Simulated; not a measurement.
# How long does CCSD(T) take for C4H7NO2?

C4H7NO2 (SMILES NC1CC(C=O)O1) has 14 atoms, and is taken here as neutral and with spin multiplicity 1. A run at the CCSD(T)/def2-SVP level (133 basis functions) took 29 s, on 2 threads of an Intel Xeon Platinum 8488C (Sapphire Rapids). Every run below took under a minute.

Neighbour distances include: C–O 1.20 to 1.47 Å, C–N 1.41 Å, C–C 1.51 to 1.55 Å, N–H 1.02 Å. Single points, run with an electronic-structure code. Each run used 2 threads of an Intel Xeon Platinum 8488C (Sapphire Rapids).

| Method | Basis | Energy (hartree) | Correlation energy (hartree) | Wall time | Notes |
| --- | --- | --- | --- | --- | --- |
| MP2 | def2-TZVPP (315 functions) | −361.14594 | −1.32639 | 12 s | 7 frozen orbitals |
| CCSD(T) | def2-SVP (133 functions) | −360.55245 | −1.15363 | 29 s | 7 frozen orbitals |

No cost ratio is given, since the runs differ in settings.

Another geometry was used too. Neighbour distances include: C–O 1.20 to 1.46 Å, C–N 1.42 Å, C–C 1.51 to 1.54 Å, N–H 1.01 Å. Single point, computed with an electronic-structure code. Settings: def2-SVP (133 functions); no search from other starts. r²SCAN-D4 took 1.9 s on 2 threads of an Intel Xeon Platinum 8488C (Sapphire Rapids). Result: energy −361.31980 hartree, HOMO–LUMO gap 4.03 eV.

The CCSD(T)/def2-SVP run was launched with `dft run input.yaml --threads 2 --pin off --max-ram 5220MiB --events-out events.jsonl --progress --plain --runs-dir runs`.

Times are wall-clock times, each measured once on a shared host, where other jobs can slow it. The times of the program are those of a development build of December 2026. Unless noted, its times include a search for a lower state from other starts. The results hold for the settings shown, and need not be converged.
